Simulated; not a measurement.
# What HF and r²SCAN cost for C5H7ClOS

C5H7ClOS (SMILES O=S1CCC=C1CCl) has 15 atoms, and is taken here as neutral and with spin multiplicity 1. A run at the r²SCAN-D4/def2-SVP level (155 basis functions) took 2.6 s, on 4 threads of an Arm Neoverse V1.

Neighbour distances include: S–O 1.46 Å, C–Cl 1.78 Å, C–S 1.84 to 1.86 Å, C–C 1.32 to 1.52 Å. Single points, computed with an electronic-structure code. Each run used 4 threads of an Arm Neoverse V1.
- r²SCAN-D4 (def2-SVP, 155 functions; no search from other starts): 2.6 s; energy −1127.61254 hartree
- HF (STO-3G, 55 functions): 0.26 s; energy −1112.51830 hartree

No cost ratio is given, since the runs differ in settings.

The r²SCAN-D4/def2-SVP run was launched with `dft run input.yaml --threads 4 --pin off --max-ram 7830MiB --events-out events.jsonl --progress --plain --runs-dir runs`.

Times are wall-clock times, each measured once on a shared host, where other jobs can slow it. The program was a development build of December 2026, and later builds may differ in speed. Unless noted, its times include a search for a lower state from other starts. The results hold for the settings shown, and need not be converged.
